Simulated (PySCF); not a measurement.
# What PBE and ωB97X cost for C8H16B2Ce

C8H16B2Ce has 27 atoms, and is taken here as neutral and with spin multiplicity 1. A run at the ωB97X level (250 basis functions) finished in 48 s in PySCF, on 4 threads of an Arm Neoverse V1, building on an earlier run.

Neighbour distances include: Ce–C 2.60 to 2.68 Å, Ce–B 2.52 Å, C–C 1.41 to 1.42 Å, Ce–H 2.31 to 2.37 Å. Single points with forces, computed with PySCF 2.14.0. Settings: Ce lcecp-2-SVP with ECP46, C def2-SVP, H def2-SVP, B def2-SVP (250 functions); density fitting; started from an earlier run. Hardware for each run: 4 threads of an Arm Neoverse V1.
- BP86: 35 s; energy −402.56224 hartree, HOMO–LUMO gap 2.69 eV, dipole 3.24 D
- PBE: 35 s; energy −402.00470 hartree, HOMO–LUMO gap 2.71 eV, dipole 3.22 D
- r²SCAN: 56 s; energy −402.28958 hartree, HOMO–LUMO gap 2.92 eV, dipole 3.11 D
- ωB97X: 48 s; energy −402.37505 hartree, HOMO–LUMO gap 8.06 eV, dipole 3.22 D

No ratio to PBE is drawn for r²SCAN or ωB97X, because of a start from an earlier run.

The ωB97X run was launched with `OMP_NUM_THREADS=4 python run.py`.

Times are wall-clock times, each measured once on a shared host, where other jobs can slow it. The results hold for the settings shown, and need not be converged.
